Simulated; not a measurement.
# CH5S2 at 12 levels of theory: results, times and hardware

CH5S2 has 8 atoms, and is taken here as neutral and with spin multiplicity 2. A run at the CCSD(T)/def2-TZVPP level (185 basis functions) took 92 s, on 4 threads of an Arm Neoverse V1. Every run below took under five minutes.

Neighbour distances: C–S 1.80 Å, S–H 1.34 Å, C–H 1.09 Å. No bond of normal length joins CH4S and HS, which come within 2.79 Å. The geometry need not be a minimum. Single points, computed with an electronic-structure code. Settings: unrestricted. Each run used 4 threads of an Arm Neoverse V1.

| Method | Basis | Energy (hartree) | Correlation energy (hartree) | Wall time | Notes |
| --- | --- | --- | --- | --- | --- |
| LDA | def2-TZVPP (185 functions) | −834.34215 | – | 1.2 s |  |
| PBE-D4 | def2-TZVPP (185 functions) | −837.09612 | – | 2.5 s |  |
| B97M-V | def2-TZVPP (185 functions) | −837.28736 | – | 10 s |  |
| r²SCAN-D4 | def2-TZVPP (185 functions) | −837.41348 | – | 6.0 s |  |
| HF | STO-3G (28 functions) | −826.59801 | – | 0.15 s |  |
| B3LYP-D4 | def2-TZVPP (185 functions) | −837.54542 | – | 3.6 s |  |
| PBE0-D4 | def2-TZVPP (185 functions) | −837.16683 | – | 3.6 s |  |
| ωB97M-V | def2-TZVPP (185 functions) | −837.41000 | – | 10 s |  |
| B2PLYP | def2-TZVPP (185 functions) | −837.19384 | – | 5.5 s | 11 frozen orbitals |
| MP2 | def2-QZVPP (347 functions) | −836.43982 | −0.57365 | 24 s | 11 frozen orbitals |
| RPA@PBE | def2-TZVPP (185 functions) | −836.74318 | −0.94615 | 4.1 s | 11 frozen orbitals |
| CCSD(T) | def2-TZVPP (185 functions) | −836.45178 | −0.61049 | 92 s | 11 frozen orbitals |

No ratio to PBE-D4/def2-TZVPP is drawn for the higher levels, because of different settings or searches for a lower state.

The CCSD(T)/def2-TZVPP run was launched with `dft run in.yaml --threads 4 --pin off --events-out ev --progress --plain --max-ram 9574MiB`.

Times are wall-clock times, each measured once on a shared host, where other jobs can slow it. The program was a development build of December 2026, and later builds may differ in speed. Unless noted, its times include a search for a lower state from other starts. The results hold for the settings shown, and need not be converged.
